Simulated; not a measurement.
# What PBE and r²SCAN cost for LiMg2

The system is a crystal of composition LiMg2. A run at the r²SCAN level (6 atoms, 12×8×12 k mesh) took 3.0 min, on 2 threads of an Arm Neoverse N1. Every run below took under five minutes.

Cell: 6 atoms, space group Amm2, edges of 3.149, 5.009 and 8.324 Å, angles of 90°, 100.9° and 90°, 21.49 Å³ per atom. Single points with forces, stress, Bader charges and fields on a grid, computed with an electronic-structure code. Settings: plane waves to 500 eV with PAW; a 12×8×12 k mesh; no spin polarisation. Each run used 2 threads of an Arm Neoverse N1.
- PBE: 1.9 min; no gap, pressure 0.4 GPa, largest force 0.058 eV/Å
- r²SCAN: 3.0 min; no gap, pressure 0.2 GPa, largest force 0.026 eV/Å

No cost ratio is given, since the runs differ in settings.

The r²SCAN run was launched with `dft run input.yaml --threads 2 --pin off --max-ram 4096MiB --backend cpu --events-out ev --progress --plain --runs-dir out`.

Times are wall-clock times, each measured once on a shared host, where other jobs can slow it. The times of the program are those of a development build of December 2026. Results belong to these settings; their convergence is not shown here.
